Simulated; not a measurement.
C3H10Ge at 2 levels of theory: results, times and hardware

C3H10Ge has 14 atoms, and is taken here with a charge of −1 and with spin multiplicity 2. A run at the ωB97X/6-31G level (74 basis functions) finished in 13 s, on 4 threads of an Intel Xeon Platinum 8488C (Sapphire Rapids). Every run below took under a minute.

Neighbour distances: Ge–C 1.96 Å, Ge–H 1.55 Å, C–H 1.09 Å. Single points with forces, computed with an electronic-structure code. Settings: unrestricted. Hardware for each run: 4 threads of an Intel Xeon Platinum 8488C (Sapphire Rapids).

Method  Basis                    Energy (hartree)  Wall time
SVWN5   cc-pVTZ (273 functions)  −2193.05146       18 s
ωB97X   6-31G (74 functions)     −2196.83645       13 s

No cost ratio is given, since the runs differ in settings.

The ωB97X/6-31G run was launched with:
    dft run in.yaml --threads 4 --pin off --events-out ev --progress --plain --max-ram 10444MiB

Times are wall-clock times, each measured once on a shared host, where other jobs can slow it. The times of the program are those of a development build of December 2026. Unless noted, its times include a search for a lower state from other starts. Results belong to these settings; their convergence is not shown here.
